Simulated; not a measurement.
# Timings for C2H4ClSi: PBE, CCSD(T) and more

C2H4ClSi (SMILES [CH2+][SiH]=CCl) has 8 atoms, and is taken here with a charge of +1 and with spin multiplicity 1. A run at the CCSD(T)/def2-TZVPP level (202 basis functions) took 27 s, on 2 threads of an AMD EPYC 9B45 (Zen 5). Every run below took under a minute.

Neighbour distances: C–Cl 1.64 Å, Si–C 1.74 to 1.80 Å, Si–H 1.47 Å, C–H 1.09 Å. Single points, run with an electronic-structure code. Settings: def2-TZVPP (202 functions). Each one ran with 2 threads of an AMD EPYC 9B45 (Zen 5).
- PBE-D4: 1.1 s; energy −827.54830 hartree
- r²SCAN-D4: 1.9 s; energy −827.87581 hartree
- B3LYP-D4: 1.4 s; energy −828.02699 hartree
- PBE0-D4: 1.4 s; energy −827.60740 hartree, HOMO–LUMO gap 3.06 eV
- ωB97M-V: 3.6 s; energy −827.88406 hartree
- CCSD(T) (12 frozen orbitals): 27 s; energy −826.86509 hartree, correlation energy −0.69905 hartree

With matching settings and hardware, r²SCAN-D4 took about 1.8 times as long as PBE-D4, ωB97M-V about 3.4 times and CCSD(T) about 25 times.

The CCSD(T) run was launched with `dft run in.yaml --threads 2 --pin off --events-out ev --progress --plain --max-ram 4352MiB`.

Times are wall-clock times, each measured once on a shared host, where other jobs can slow it. The times of the program are those of a development build of December 2026. Unless noted, its times include a search for a lower state from other starts. Results belong to these settings; their convergence is not shown here.
